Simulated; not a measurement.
TeSe at 2 levels of theory: results, times and hardware

The system is a crystal of composition TeSe. A relaxation of cell and atoms at the r²SCAN+rVV10 level (2 atoms, 6×6×6 k mesh) finished in 45 s, on 2 threads of an AMD EPYC 7R13 (Zen 3).

Starting cell: 2 atoms, space group R3m, edges of 5.354 Å, angles of 50.4°, 41.92 Å³ per atom. Relaxation of cell and atoms, computed with an electronic-structure code. Settings: plane waves to 500 eV with PAW; a 6×6×6 k mesh; no spin polarisation. r²SCAN+rVV10 took 45 s on 2 threads of an AMD EPYC 7R13 (Zen 3). Result: relaxed volume 41.93 Å³/atom, no gap.

Starting cell: 2 atoms, space group R3m, edges of 5.576 Å, angles of 39.9°, 32.08 Å³ per atom. Relaxation of cell and atoms, computed with an electronic-structure code. Settings: plane waves to 420 eV with PAW; a 6×6×6 k mesh; no spin polarisation. PBEsol took 23 s on 2 threads of an AMD EPYC 7R13 (Zen 3). Result: relaxed volume 41.92 Å³/atom, no gap.

The r²SCAN+rVV10 run was launched with:
    dft run input.yaml --threads 2 --pin off --max-ram 29491MiB --backend cpu --events-out ev --progress --plain --runs-dir out

Times are wall-clock times, each measured once on a shared host, where other jobs can slow it. The times of the program are those of a development build of December 2026. The results hold for the settings shown, and need not be converged.
